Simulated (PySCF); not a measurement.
# Timings for C8H12BF: KT2 and PBE0

C8H12BF (SMILES BCCC1=CCCC(F)=C1) has 22 atoms, and is taken here as neutral and with spin multiplicity 1. A run at the PBE0/def2-SVP level (200 basis functions) finished in 17 s in PySCF, on 1 thread of an Arm Neoverse V1. Every run below took under a minute.

Neighbour distances include: C–F 1.35 Å, C–C 1.33 to 1.54 Å, B–C 1.57 Å, C–H 1.08 to 1.10 Å. Single point, run with PySCF 2.14.0 (with in-house routines). Settings: def2-SVP (200 functions); density fitting. PBE0 took 17 s on 1 thread of an Arm Neoverse V1. Result: energy −435.88352 hartree, HOMO–LUMO gap 4.79 eV, dipole 1.20 D.

The geometry is the same as above. NMR calculation, run with PySCF 2.14.0 (with in-house routines). Settings: 6-31G* (164 functions); density fitting. KT2 took 44 s on 1 thread of an Arm Neoverse V1. Result: mean C shielding 120.7 ppm, mean H shielding 28.55 ppm, HOMO–LUMO gap 2.73 eV.

Each time is the wall time of a single run on a shared host, where other jobs can slow it. The results hold for the settings shown, and need not be converged.
